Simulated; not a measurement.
# What HF and r²SCAN cost for C5H2N2OS

C5H2N2OS (SMILES C#CC(=O)c1ncsn1) has 11 atoms, and is taken here as neutral and with spin multiplicity 1. A run at the r²SCAN-D4/def2-SVP level (140 basis functions) finished in 2.5 s, on 4 threads of an Arm Neoverse V1. Every run below took under ten seconds.

Neighbour distances include: N–S 1.61 Å, C–S 1.74 Å, C–O 1.21 Å, C–N 1.28 to 1.36 Å. Single points, run with an electronic-structure code. Hardware for each run: 4 threads of an Arm Neoverse V1.
- r²SCAN-D4 (def2-SVP, 140 functions; no search from other starts): 2.5 s; energy −773.91448 hartree
- HF (STO-3G, 51 functions): 0.24 s; energy −762.53842 hartree

No cost ratio is given, since the runs differ in settings.

The r²SCAN-D4/def2-SVP run was launched with `dft run input.yaml --threads 4 --pin off --max-ram 7830MiB --events-out events.jsonl --progress --plain --runs-dir runs`.

Each time is the wall time of a single run on a host shared with other jobs, which makes it rough. The times of the program are those of a development build of December 2026. Unless noted, its times include a search for a lower state from other starts. The results hold for the settings shown, and need not be converged.
